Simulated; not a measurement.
# What PBE and full CI cost for BH4O

BH4O (SMILES [BH3-]O) has 6 atoms, and is taken here with a charge of −1 and with spin multiplicity 3, which need not be its ground state. A run at the full CI/STO-3G level (14 basis functions) took 2.1 s, on 1 thread of an Arm Neoverse V2. Every run below took under a minute.

Neighbour distances: B–O 1.51 Å, O–H 0.96 Å, B–H 1.22 to 1.25 Å. Single points, run with an electronic-structure code. Settings: STO-3G (14 functions); unrestricted. Each run used 1 thread of an Arm Neoverse V2.

| Method | Energy (hartree) | Correlation energy (hartree) | Wall time | Notes |
| --- | --- | --- | --- | --- |
| BLYP | −100.58749 | – | 1.2 s |  |
| PBE | −100.50507 | – | 1.2 s |  |
| r²SCAN | −100.59288 | – | 2.7 s |  |
| HF | −100.04774 | – | 0.06 s |  |
| B3LYP | −100.64648 | – | 1.3 s |  |
| HSE06 | −100.52008 | – | 1.6 s |  |
| ωB97M-V | −100.60253 | – | 17 s |  |
| B2PLYP | −100.46137 | – | 1.5 s | 2 frozen orbitals |
| MP2 | −100.10576 | −0.05802 | 0.08 s | 2 frozen orbitals |
| RPA@PBE | −100.19387 | −0.18478 | 2.1 s | 2 frozen orbitals |
| CCSD(T) | −100.13262 | −0.08488 | 0.14 s | 2 frozen orbitals |
| CCSDT | −100.13300 | −0.08526 | 0.48 s | 2 frozen orbitals |
| CCSDT(Q) | −100.13297 | −0.08523 | 0.68 s | 2 frozen orbitals |
| CCSDTQ | −100.13296 | −0.08522 | 32 s | 2 frozen orbitals |
| full CI | −100.13296 | – | 2.1 s | 2 frozen orbitals |

No ratio to PBE is drawn for the higher levels, because of different settings or searches for a lower state. CCSDTQ lies 0.34 millihartree below CCSD(T).

The full CI run was launched with `dft run input.yaml --threads 1 --pin off --max-ram 2610MiB --events-out events.jsonl --progress --plain --runs-dir runs`.

Times are wall-clock times, each measured once on a shared host, where other jobs can slow it. The program was a development build of December 2026, and later builds may differ in speed. Unless noted, its times include a search for a lower state from other starts. The results hold for the settings shown, and need not be converged.
